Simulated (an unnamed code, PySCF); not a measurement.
# The cost of calculations on C5H8F2O

C5H8F2O (SMILES FC1CCOC(F)C1) has 16 atoms, and is taken here as neutral and with spin multiplicity 1. A run at the CCSD(T)/def2-SVP level (152 basis functions) needed 52 s in the unnamed code, on 4 threads of an Arm Neoverse V1.

Neighbour distances: C–F 1.38 to 1.39 Å, C–O 1.37 to 1.42 Å, C–C 1.53 Å, C–H 1.09 to 1.10 Å. NMR calculations with field gradients, run with PySCF 2.14.0 (with in-house routines). Settings: pcSseg-1 (176 functions); density fitting. Each run used 1 thread of an Intel Xeon Platinum 8488C (Sapphire Rapids).

| Method | Mean C shielding (ppm) | Mean H shielding (ppm) | HOMO–LUMO gap (eV) | Notes |
| --- | --- | --- | --- | --- |
| KT3 | 119.0 | 28.32 | 6.76 |  |
| PBE0 | 121.6 | 28.34 | 9.13 | also fields on a grid |

Another geometry was used too. Neighbour distances: C–F 1.39 Å, C–O 1.38 to 1.43 Å, C–C 1.52 Å, C–H 1.10 to 1.11 Å. Single points, computed with the unnamed code. Each run used 4 threads of an Arm Neoverse V1.

| Method | Basis | Energy (hartree) | Correlation energy (hartree) | Wall time | Notes |
| --- | --- | --- | --- | --- | --- |
| MP2 | def2-TZVPP (360 functions) | −469.49630 | −1.56703 | 11 s | 8 frozen orbitals |
| CCSD(T) | def2-SVP (152 functions) | −468.70647 | −1.32995 | 52 s | 8 frozen orbitals |

No ratio is drawn from the two times, since the runs differ in settings.

Another geometry was used too. Neighbour distances: C–F 1.38 to 1.39 Å, C–O 1.37 to 1.43 Å, C–C 1.52 to 1.54 Å, C–H 1.09 to 1.10 Å. Single point, computed with the unnamed code. Settings: def2-SVP (152 functions); no search from other starts. r²SCAN-D4 took 2.1 s on 4 threads of an Arm Neoverse V1. Result: energy −469.65776 hartree.

The CCSD(T)/def2-SVP run was launched with `dft run input.yaml --threads 4 --pin off --max-ram 7830MiB --events-out events.jsonl --progress --plain --runs-dir runs`.

Each time is the wall time of a single run on a host shared with other jobs, which makes it rough. The unnamed code was a development build of December 2026, and later builds may differ in speed. Unless noted, its times include a search for a lower state from other starts. Results belong to these settings; their convergence is not shown here.
